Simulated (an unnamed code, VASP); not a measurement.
# Timings for GaAlN2: PBE, G₀W₀@PBE and more

The system is a crystal of composition GaAlN2. A run at the G₀W₀@PBE level (4 atoms, 6×6×4 k mesh) needed 34 s in the unnamed code, on one NVIDIA H100 GPU and 2 threads of an AMD EPYC 7R13 (Zen 3).

Cell: 4 atoms, space group P3m1, edges of 3.143, 3.143 and 5.093 Å, angles of 90°, 90° and 120°, 10.90 Å³ per atom. Single points, computed with the unnamed code. Settings: no spin polarisation.

| Method | Basis | k mesh | Gap (eV) | Pressure (GPa) | Largest force (eV/Å) | Wall time | Hardware | Notes |
| --- | --- | --- | --- | --- | --- | --- | --- | --- |
| PBE | PAW, 420 eV | 12×12×6 | 2.90 | 5.5 | 0.078 | 11 s | 2 threads, Arm Neoverse N1 | also forces, stress, bands on a path and fields on a grid |
| r²SCAN | PAW, 500 eV | 9×9×4 | 3.39 | 0.0 | 0.000 | 4.3 s | 2 threads, Arm Neoverse V1 | also forces and stress |
| HSE06 | PAW, 420 eV | 6×6×4 | 4.21 | −0.3 | 0.054 | 33 s | 4 threads, Arm Neoverse V1 | also forces, stress and bands on a path |
| PBE0 | PAW, 420 eV | 6×6×4 | 4.92 | −0.5 | 0.053 | 98 s | 2 threads, Arm Neoverse N1 | also forces, stress, bands on a path and fields on a grid |
| G₀W₀@HSE06 | PAW, 420 eV | 6×6×4 | 4.91 | – | – | 64 s | 1 × NVIDIA H100 + 2 threads, AMD EPYC 7R13 (Zen 3) | 238 empty bands; screening to 180 eV; contour deformation |
| G₀W₀@PBE | PAW, 420 eV | 6×6×4 | 4.30 | – | – | 34 s | 1 × NVIDIA H100 + 2 threads, AMD EPYC 7R13 (Zen 3) | 238 empty bands; screening to 180 eV; contour deformation |
| G₀W₀@PBE0 | PAW, 420 eV | 6×6×4 | 5.10 | – | – | 70 s | 1 × NVIDIA H100 + 2 threads, AMD EPYC 7R13 (Zen 3) | 238 empty bands; screening to 180 eV; contour deformation |

No ratio to PBE is drawn for the higher levels, since the runs differ in hardware or settings. The 4.91 eV of G₀W₀@HSE06 is a quasiparticle gap; its starting point has 4.21 eV.

Starting cell: 4 atoms, space group P3m1, edges of 3.167, 3.167 and 5.078 Å, angles of 90°, 90° and 120°, 11.03 Å³ per atom. Relaxations of cell and atoms, computed with VASP 6.6.1. Settings: plane waves to 600 eV with PAW (Al, Ga_d, N); a 9×9×5 k mesh; no spin polarisation. Hardware for each run: 1 MPI rank on an Intel Xeon 6975P-C (Granite Rapids).

| Method | Relaxed volume (Å³/atom) | Gap (eV) |
| --- | --- | --- |
| PBEsol | 10.91 | 2.85 |
| r²SCAN | 10.92 | 3.38 |

From PBEsol to r²SCAN the gap goes from 2.85 to 3.38 eV.

The r²SCAN (VASP) run was launched with `mpirun -np 1 vasp_std > vasp.out`.

Each time is the wall time of a single run on a shared host, where other jobs can slow it. Other jobs may have used the GPU too. The times of the unnamed code are those of a development build of December 2026. Gaps are read on the k mesh, which can miss the band edges. The results hold for the settings shown, and need not be converged.
